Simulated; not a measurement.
# How long does CCSD(T) take for AlBrCl2?

AlBrCl2 (SMILES [Cl][Al]([Cl])[Br]) has 4 atoms, and is taken here as neutral and with spin multiplicity 3, which need not be its ground state. A run at the CCSD(T)/cc-pVDZ level (81 basis functions) finished in 86 s, on 1 thread of an Intel Xeon Platinum 8488C (Sapphire Rapids). Every run below took under five minutes.

Neighbour distances: Al–Br 2.23 Å, Al–Cl 2.07 Å. Single points, computed with an electronic-structure code. Settings: cc-pVDZ (81 functions); unrestricted. Hardware for each run: 1 thread of an Intel Xeon Platinum 8488C (Sapphire Rapids).

| Method | Energy (hartree) | Correlation energy (hartree) | Wall time | Notes |
| --- | --- | --- | --- | --- |
| SVWN5 | −3729.40564 | – | 14 s |  |
| revPBE | −3736.51560 | – | 29 s |  |
| r²SCAN | −3736.85626 | – | 60 s |  |
| HF | −3733.29619 | – | 40 s |  |
| HSE06 | −3736.22080 | – | 40 s |  |
| PBE0 | −3736.23609 | – | 18 s |  |
| ωB97M-V | −3736.73820 | – | 2.7 min |  |
| PBE-QIDH | −3735.55870 | – | 1.7 min | 24 frozen orbitals |
| MP2 | −3733.72007 | −0.42388 | 45 s | 24 frozen orbitals |
| RPA@PBE | −3734.00107 | −0.77922 | 40 s | 24 frozen orbitals |
| CCSD(T) | −3733.76964 | −0.47345 | 86 s | 24 frozen orbitals |

No ratio to SVWN5 is drawn for the higher levels, because of different settings or searches for a lower state. MP2 gives 90 % of the correlation energy of CCSD(T).

The CCSD(T) run was launched with `dft run input.yaml --threads 1 --pin off --max-ram 2610MiB --events-out events.jsonl --progress --plain --runs-dir runs`.

Each time is the wall time of a single run on a shared host, where other jobs can slow it. The times of the program are those of a development build of December 2026. Unless noted, its times include a search for a lower state from other starts. Results belong to these settings; their convergence is not shown here.
